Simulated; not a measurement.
# CH4Al2O at 6 levels of theory: results, times and hardware

CH4Al2O has 8 atoms, and is taken here as neutral and with spin multiplicity 1. A run at the CCSD(T)/def2-TZVPP level (202 basis functions) needed 53 s, on 2 threads of an Arm Neoverse V2. Every run below took under a minute.

Neighbour distances include: Al–O 1.98 Å, Al–C 1.81 to 1.90 Å, Al–H 1.58 Å, O–H 0.96 to 0.97 Å. Single points, computed with an electronic-structure code. Settings: def2-TZVPP (202 functions). Hardware for each run: 2 threads of an Arm Neoverse V2.
- PBE-D4: 2.2 s; energy −600.19422 hartree
- r²SCAN-D4: 5.5 s; energy −600.47745 hartree
- B3LYP-D4: 3.1 s; energy −600.65549 hartree
- PBE0-D4: 3.2 s; energy −600.23915 hartree, HOMO–LUMO gap 3.41 eV
- ωB97M-V: 11 s; energy −600.51932 hartree
- CCSD(T) (12 frozen orbitals): 53 s; energy −599.50763 hartree, correlation energy −0.61674 hartree

With matching settings and hardware, r²SCAN-D4 took about 2.4 times as long as PBE-D4, ωB97M-V about 4.7 times and CCSD(T) about 24 times.

The CCSD(T) run was launched with `dft run in.yaml --threads 2 --pin off --events-out ev --progress --plain --max-ram 4352MiB`.

Each time is the wall time of a single run on a shared host, where other jobs can slow it. The times of the program are those of a development build of December 2026. Unless noted, its times include a search for a lower state from other starts. Results belong to these settings; their convergence is not shown here.
